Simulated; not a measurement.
# How long does CCSD(T) take for C3H8FN?

C3H8FN (SMILES CN(C)CF) has 13 atoms, and is taken here as neutral and with spin multiplicity 1. A run at the CCSD(T)/def2-TZVPP level (267 basis functions) took 3.0 min, on 4 threads of an Arm Neoverse V2. Every run below took under five minutes.

Neighbour distances: C–F 1.41 Å, C–N 1.40 to 1.45 Å, C–H 1.09 to 1.10 Å. Single points, run with an electronic-structure code. Each one ran with 4 threads of an Arm Neoverse V2.

| Method | Basis | Energy (hartree) | Correlation energy (hartree) | HOMO–LUMO gap (eV) | Dipole (D) | Wall time | Notes |
| --- | --- | --- | --- | --- | --- | --- | --- |
| BLYP-D4 | def2-TZVPP (267 functions) | −273.74972 | – | 5.74 | – | 1.9 s |  |
| revPBE-D4 | def2-TZVPP (267 functions) | −273.76663 | – | 5.90 | – | 1.8 s |  |
| B97M-V | def2-TZVPP (267 functions) | −273.78216 | – | 6.40 | – | 8.0 s |  |
| r²SCAN-D4 | def2-TZVPP (267 functions) | −273.68180 | – | 6.85 | 1.56 | 4.0 s | also forces |
| HSE06-D4 | def2-TZVPP (267 functions) | −273.51414 | – | 7.27 | – | 2.4 s |  |
| LC-ωPBE | def2-TZVPP (267 functions) | −273.67263 | – | 12.86 | – | 2.1 s |  |
| PBE0-D4 | def2-TZVPP (267 functions) | −273.52906 | – | 8.04 | – | 2.2 s |  |
| PBE-QIDH | def2-TZVPP (267 functions) | −273.48749 | – | – | – | 4.6 s | 5 frozen orbitals |
| MP2 | def2-QZVPP (525 functions) | −273.31803 | −1.06007 | – | – | 22 s | 5 frozen orbitals |
| RPA@PBE | def2-TZVPP (267 functions) | −273.78818 | −1.59825 | – | – | 4.7 s | 5 frozen orbitals |
| CCSD(T) | def2-TZVPP (267 functions) | −273.31057 | −1.06534 | – | – | 3.0 min | 5 frozen orbitals |

On like hardware and at like settings, PBE-QIDH/def2-TZVPP took about 2.5 times as long as BLYP-D4/def2-TZVPP, RPA@PBE/def2-TZVPP about 2.5 times and CCSD(T)/def2-TZVPP about 99 times. No ratio to BLYP-D4/def2-TZVPP is drawn for r²SCAN-D4/def2-TZVPP or MP2/def2-QZVPP, since the runs differ in settings.

The CCSD(T)/def2-TZVPP run was launched with `dft run in.yaml --threads 4 --pin off --events-out ev --progress --plain --max-ram 10444MiB`.

Times are wall-clock times, each measured once on a shared host, where other jobs can slow it. The program was a development build of December 2026, and later builds may differ in speed. Unless noted, its times include a search for a lower state from other starts. The results hold for the settings shown, and need not be converged.
